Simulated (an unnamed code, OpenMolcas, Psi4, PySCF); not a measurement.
# The cost of calculations on BH3S

BH3S (SMILES BS) has 5 atoms, and is taken here as neutral and with spin multiplicity 3, which need not be its ground state.

Neighbour distances: B–S 1.76 Å, S–H 1.34 Å, B–H 1.19 Å. Single points, computed with the unnamed code. Settings: STO-3G (17 functions); unrestricted. Hardware for each run: 1 thread of an Arm Neoverse V1.

| Method | Energy (hartree) | Correlation energy (hartree) | Wall time | Notes |
| --- | --- | --- | --- | --- |
| PBE | −419.67965 | – | 2.2 s |  |
| SVWN5 | −418.18554 | – | 1.6 s |  |
| r²SCAN | −419.88276 | – | 7.2 s |  |
| HF | −419.11388 | – | 0.12 s |  |
| CAM-B3LYP | −419.87584 | – | 2.6 s |  |
| HSE06 | −419.73696 | – | 4.8 s |  |
| PBE0 | −419.74674 | – | 3.9 s |  |
| B2PLYP | −419.69732 | – | 1.9 s | 6 frozen orbitals |
| MP2 | −419.16070 | −0.04682 | 0.12 s | 6 frozen orbitals |
| RPA@PBE | −419.24123 | −0.16902 | 3.3 s | 6 frozen orbitals |
| CCSD(T) | −419.18591 | −0.07203 | 0.20 s | 6 frozen orbitals |
| CCSDT | −419.18605 | −0.07217 | 0.60 s | 6 frozen orbitals |
| CCSDT(Q) | −419.18605 | −0.07217 | 0.78 s | 6 frozen orbitals |
| CCSDTQ | −419.18604 | −0.07216 | 23 s | 6 frozen orbitals |
| full CI | −419.18600 | – | 1.2 s | 6 frozen orbitals |

No ratio to PBE is drawn for the higher levels, because of different settings or searches for a lower state. CCSDTQ lies 0.13 millihartree below CCSD(T).

The geometry is the same as above. Single points, run with PySCF 2.14.0. Settings: STO-6G (17 functions); unrestricted. Hardware for each run: 1 thread of an Arm Neoverse V2.

| Method | Energy (hartree) | Correlation energy (hartree) | Dipole (D) | Notes |
| --- | --- | --- | --- | --- |
| B3LYP | −423.19858 | – | 5.16 |  |
| B2PLYP | −422.96766 | – | – | 6 frozen orbitals |
| MP2 | −422.41526 | −0.04724 | – | 6 frozen orbitals |
| CISD | −422.43790 | −0.06988 | – | 6 frozen orbitals |
| CCSD(T) | −422.44071 | −0.07269 | – | 6 frozen orbitals |
| CCSDT | −422.44086 | −0.07283 | – | 6 frozen orbitals |

CCSDT lies 0.15 millihartree below CCSD(T).

The geometry is the same as above. Single points, run with Psi4 1.11. Settings: def2-TZVP (86 functions); unrestricted.

| Method | Energy (hartree) | Correlation energy (hartree) | Dipole (D) | Notes |
| --- | --- | --- | --- | --- |
| revPBE | −424.61797 | – | 3.24 |  |
| M06-L | −424.68743 | – | 4.03 | also forces |
| HF | −423.78012 | – | 3.40 |  |
| BHLYP | −424.67784 | – | 4.19 | also forces |
| MP2 | −424.04195 | −0.26184 | – | 6 frozen orbitals |

The geometry is the same as above. Single points, run with OpenMolcas 26.06. Settings: STO-3G (17 functions). Hardware for each run: 1 thread of an Arm Neoverse V1.

| Method | Energy (hartree) | Dipole (D) | Notes |
| --- | --- | --- | --- |
| PBE | −419.67325 | 4.35 | unrestricted |
| r²SCAN | −419.88109 | 4.29 | unrestricted |
| HF | −419.11388 | 5.20 | unrestricted |
| PBE0 | −419.74669 | 5.16 | unrestricted |
| CCSD(T) | −419.18589 | – | 6 frozen orbitals; restricted open-shell |

The MP2/def2-TZVP run was launched with `psi4 -n 1 bh3s.in bh3s.out`.

Times are wall-clock times, each measured once on a shared host, where other jobs can slow it. The times of the unnamed code are those of a development build of December 2026. Unless noted, its times include a search for a lower state from other starts. Results belong to these settings; their convergence is not shown here.
